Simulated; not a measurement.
# Mo4Si2: results and run times by method

Mo4Si2 has 6 atoms, and is taken here as neutral and with spin multiplicity 1. A run at the PBE0-D4/def2-TZVP level (234 basis functions) took 13 s, on 4 threads of an Intel Xeon Platinum 8259CL (Cascade Lake). Every run below took under a minute.

Neighbour distances: Mo–Mo 2.24 to 3.02 Å, Mo–Si 2.41 to 2.51 Å. Single points, computed with an electronic-structure code. Settings: def2-TZVP (234 functions); no search from other starts; core potential. Each one ran with 4 threads of an Intel Xeon Platinum 8259CL (Cascade Lake).
- PBE-D4 (started from an earlier run): 5.5 s; energy −851.73220 hartree, HOMO–LUMO gap 0.16 eV
- r²SCAN-D4 (started from an earlier run): 10 s; energy −851.92453 hartree, HOMO–LUMO gap 0.40 eV
- PBE0-D4: 13 s; energy −851.51894 hartree, HOMO–LUMO gap 1.59 eV

No ratio to PBE-D4 is drawn for r²SCAN-D4 or PBE0-D4, because of different settings or a start from an earlier run.

The PBE0-D4 run was launched with `dft run in.yaml --threads 4 --pin off --events-out ev --progress --plain --max-ram 4787MiB`.

Each time is the wall time of a single run on a host shared with other jobs, which makes it rough. The program was a development build of December 2026, and later builds may differ in speed. Results belong to these settings; their convergence is not shown here.
